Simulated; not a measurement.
# What r²SCAN and CCSD(T) cost for CHAlFO

CHAlFO (SMILES O=[C-][AlH][F]) has 5 atoms, and is taken here with a charge of −1 and with spin multiplicity 1. A run at the CCSD(T)/def2-SVPD level (98 basis functions) took 26 s, on 1 thread of an Intel Xeon at 2.5 GHz (Skylake/Cascade Lake). Every run below took under a minute.

Neighbour distances: Al–F 1.76 Å, Al–C 2.06 Å, C–O 1.17 Å, Al–H 1.64 Å. Single points, run with an electronic-structure code. Hardware for each run: 1 thread of an Intel Xeon at 2.5 GHz (Skylake/Cascade Lake).

| Method | Basis | Energy (hartree) | Correlation energy (hartree) | HOMO–LUMO gap (eV) | Wall time | Notes |
| --- | --- | --- | --- | --- | --- | --- |
| PBE0 | def2-TZVPD (169 functions) | −456.03182 | – | 2.77 | 13 s | also forces |
| MP2 | def2-TZVPPD (182 functions) | −455.53569 | −0.72997 | – | 18 s | 8 frozen orbitals |
| CCSD(T) | def2-SVPD (98 functions) | −455.11322 | −0.64394 | – | 26 s | 8 frozen orbitals |

No ratio to PBE0/def2-TZVPD is drawn for MP2/def2-TZVPPD or CCSD(T)/def2-SVPD, since the runs differ in settings. The highest filled level lies above zero in at least one run, where the extra charge is then held only by the finite basis.

Another geometry was used too. Neighbour distances: Al–F 1.73 Å, Al–C 2.06 Å, C–O 1.23 Å, Al–H 1.65 Å. Single point, run with an electronic-structure code. Settings: def2-SVPD (98 functions); no search from other starts. r²SCAN-D4 took 5.4 s on 1 thread of an Intel Xeon at 2.5 GHz (Skylake/Cascade Lake). Result: energy −455.86844 hartree.

The CCSD(T)/def2-SVPD run was launched with `dft run input.yaml --threads 1 --pin off --max-ram 2610MiB --events-out events.jsonl --progress --plain --runs-dir runs`.

Times are wall-clock times, each measured once on a host shared with other jobs, which makes it rough. The program was a development build of December 2026, and later builds may differ in speed. Unless noted, its times include a search for a lower state from other starts. Results belong to these settings; their convergence is not shown here.
